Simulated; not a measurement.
# What HF and r²SCAN cost for SiSbNH2F

SiSbNH2F has 6 atoms, and is taken here with a charge of +1 and with spin multiplicity 3, which need not be its ground state. A run at the r²SCAN-D4/def2-SVP level (82 basis functions) took 3.0 s, on 2 threads of an Arm Neoverse V2. Every run below took under ten seconds.

Neighbour distances: Sb–F 2.11 Å, Si–N 1.67 Å, N–H 1.02 Å. No bond of normal length joins SbF and SiNH2, which come within 1.85 Å. Single points, computed with an electronic-structure code. Settings: unrestricted. Each run used 2 threads of an Arm Neoverse V2.

| Method | Basis | Energy (hartree) | Wall time | Notes |
| --- | --- | --- | --- | --- |
| r²SCAN-D4 | def2-SVP (82 functions) | −685.02686 | 3.0 s | no search from other starts; core potential |
| HF | STO-3G (48 functions) | −6689.70502 | 1.2 s |  |

No ratio is drawn from the two times, since the runs differ in settings.

The r²SCAN-D4/def2-SVP run was launched with `dft run input.yaml --threads 2 --pin off --max-ram 4350MiB --events-out events.jsonl --progress --plain --runs-dir runs`.

Each time is the wall time of a single run on a host shared with other jobs, which makes it rough. The times of the program are those of a development build of December 2026. Unless noted, its times include a search for a lower state from other starts. Results belong to these settings; their convergence is not shown here.
